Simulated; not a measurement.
# Timings for Cd4S5: PBE, RPA@PBE and more

Cd4S5 has 9 atoms, and is taken here as neutral and with spin multiplicity 1. A run at the RPA@PBE/def2-SVP level (214 basis functions) needed 21 s, on 4 threads of an Intel Xeon at 2.5 GHz, building on an earlier run.

Neighbour distances: Cd–Cd 2.89 to 3.48 Å, Cd–S 2.43 to 2.76 Å, S–S 2.12 Å. Single points, run with an electronic-structure code. Settings: no search from other starts; core potential; started from an earlier run. Hardware for each run: 4 threads of an Intel Xeon at 2.5 GHz.
- PBE-D4 (def2-SVP, 214 functions): 7.0 s; energy −2660.64628 hartree, HOMO–LUMO gap 1.00 eV
- r²SCAN-D4 (def2-TZVP, 345 functions): 27 s; energy −2662.40433 hartree, HOMO–LUMO gap 1.21 eV
- PBE0-D4 (def2-SVP, 214 functions): 15 s; energy −2660.75441 hartree, HOMO–LUMO gap 2.49 eV
- B2PLYP (def2-TZVP, 345 functions; 25 frozen orbitals): 56 s; energy −2661.06749 hartree
- MP2 (def2-SVP, 214 functions; 25 frozen orbitals): 16 s; energy −2656.63105 hartree, correlation energy −2.12677 hartree
- RPA@PBE (def2-SVP, 214 functions; 25 frozen orbitals): 21 s; energy −2657.36784 hartree, correlation energy −3.02519 hartree

No ratio to PBE-D4/def2-SVP is drawn for the higher levels, because of different settings or a start from an earlier run.

The RPA@PBE/def2-SVP run was launched with `dft run in.yaml --threads 4 --pin off --events-out ev --progress --plain --max-ram 4787MiB`.

Each time is the wall time of a single run on a shared host, where other jobs can slow it. The times of the program are those of a development build of December 2026. Results belong to these settings; their convergence is not shown here.
